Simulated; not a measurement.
Mo2Rh: results and run times by method

The system is a crystal of composition Mo2Rh. A relaxation of cell and atoms at the r²SCAN level (3 atoms, 6×6×6 k mesh) finished in 20 s, on 4 threads of an Intel Xeon Platinum 8488C (Sapphire Rapids). Every run below took under ten minutes.

Starting cell: 3 atoms, space group Fmmm, edges of 6.515, 6.486 and 2.723 Å, angles of 78.5°, 77.3° and 24.2°, 15.32 Å³ per atom. Relaxations of cell and atoms, run with an electronic-structure code. Settings: no spin polarisation.

Method  Basis        k mesh    Relaxed volume (Å³/atom)  Gap (eV)  Wall time  Hardware                                                Notes
PBE     PAW, 420 eV  18×18×18  15.19                     none      6.9 min    1 thread, Arm Neoverse V2                               also fields on a grid
PBEsol  PAW, 420 eV  8×8×8     14.73                     none      83 s       1 thread, Arm Neoverse N1
r²SCAN  PAW, 500 eV  6×6×6     14.93                     none      20 s       4 threads, Intel Xeon Platinum 8488C (Sapphire Rapids)

No ratio to PBE is drawn for r²SCAN, since the runs differ in hardware and settings.

The r²SCAN run was launched with:
    dft run input.yaml --threads 4 --pin off --max-ram 10240MiB --backend cpu --events-out ev --progress --plain --runs-dir out

Each time is the wall time of a single run on a host shared with other jobs, which makes it rough. The times of the program are those of a development build of December 2026. The results hold for the settings shown, and need not be converged.
